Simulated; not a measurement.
# What PBE and r²SCAN cost for Sn5H

The system is a crystal of composition Sn5H. A run at the r²SCAN level (6 atoms, 6×6×6 k mesh) took 24 s, on 1 thread of an Arm Neoverse V2. Every run below took under five minutes.

Cell: 6 atoms, space group R-3m, edges of 6.437 Å, angles of 50.1°, 24.07 Å³ per atom. Single points with forces and stress, computed with an electronic-structure code. Settings: a 6×6×6 k mesh; no spin polarisation. Each one ran with 1 thread of an Arm Neoverse V2.

| Method | Basis | Gap (eV) | Pressure (GPa) | Largest force (eV/Å) | Wall time | Notes |
| --- | --- | --- | --- | --- | --- | --- |
| PBE | PAW, 420 eV | none | 0.0 | 0.008 | 87 s | also bands on a path, DOS, Bader charges and populations |
| r²SCAN | PAW, 500 eV | none | −1.3 | 0.160 | 24 s |  |

No cost ratio is given, since the runs differ in settings.

The r²SCAN run was launched with `dft run input.yaml --threads 1 --pin off --max-ram 2560MiB --backend cpu --events-out ev --progress --plain --runs-dir out`.

Times are wall-clock times, each measured once on a host shared with other jobs, which makes it rough. The program was a development build of December 2026, and later builds may differ in speed. Results belong to these settings; their convergence is not shown here.
